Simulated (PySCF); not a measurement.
Timings for CH3BCl2FO: ωB97X and PBE0

CH3BCl2FO (SMILES CO[B-](F)(Cl)Cl) has 9 atoms, and is taken here with a charge of −1 and with spin multiplicity 1. An NMR calculation at the PBE0/pcSseg-1 level (131 basis functions) needed 8.1 s in PySCF, on 1 thread of an Arm Neoverse V1. Every run below took under ten seconds.

Neighbour distances include: B–Cl 1.89 to 1.95 Å, C–O 1.39 Å, B–F 1.39 Å, B–O 1.41 Å. NMR calculation, run with PySCF 2.14.0 (with in-house routines). Settings: pcSseg-1 (131 functions); density fitting. PBE0 took 8.1 s on 1 thread of an Arm Neoverse V1. Result: mean C shielding 134.2 ppm, mean H shielding 28.08 ppm, HOMO–LUMO gap 8.71 eV.

The geometry is the same as above. Single point, computed with PySCF 2.14.0 (with in-house routines). Settings: ma-def2-SVP (131 functions); density fitting; continuum solvent, dichloromethane. ωB97X-D3(BJ) took 4.8 s on 1 thread of an Arm Neoverse V1. Result: energy −1160.19466 hartree, HOMO–LUMO gap 11.65 eV.

Each time is the wall time of a single run on a shared host, where other jobs can slow it. The results hold for the settings shown, and need not be converged.
